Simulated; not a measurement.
# C2H8LiNSi at 4 levels of theory: results, times and hardware

C2H8LiNSi has 13 atoms, and is taken here as neutral and with spin multiplicity 1. A run at the CCSD(T)/def2-SVP level (109 basis functions) finished in 11 s, on 2 threads of an Arm Neoverse V1. Every run below took under a minute.

Neighbour distances include: Si–N 1.70 Å, Si–C 1.89 Å, Li–Si 2.49 Å, Li–N 1.75 Å. Single points, run with an electronic-structure code. Hardware for each run: 2 threads of an Arm Neoverse V1.
- PBE0 (def2-TZVPD, 243 functions; also forces): 11 s; energy −432.61317 hartree, HOMO–LUMO gap 4.82 eV, dipole 3.62 D
- MP2 (def2-TZVPP, 266 functions; 8 frozen orbitals): 8.1 s; energy −432.09771 hartree, correlation energy −0.74884 hartree
- CCSD(T) (def2-SVP, 109 functions; 8 frozen orbitals): 11 s; energy −431.73047 hartree, correlation energy −0.64965 hartree

No ratio to PBE0/def2-TZVPD is drawn for MP2/def2-TZVPP or CCSD(T)/def2-SVP, since the runs differ in settings.

Another geometry was used too. Neighbour distances include: Si–N 1.69 Å, Si–C 1.91 Å, Li–Si 2.85 Å, Li–N 1.76 Å. Single point, computed with an electronic-structure code. Settings: def2-SVP (109 functions); no search from other starts. r²SCAN-D4 took 2.7 s on 2 threads of an Arm Neoverse V1. Result: energy −432.53571 hartree.

The CCSD(T)/def2-SVP run was launched with `dft run input.yaml --threads 2 --pin off --max-ram 4350MiB --events-out events.jsonl --progress --plain --runs-dir runs`.

Each time is the wall time of a single run on a shared host, where other jobs can slow it. The program was a development build of December 2026, and later builds may differ in speed. Unless noted, its times include a search for a lower state from other starts. The results hold for the settings shown, and need not be converged.
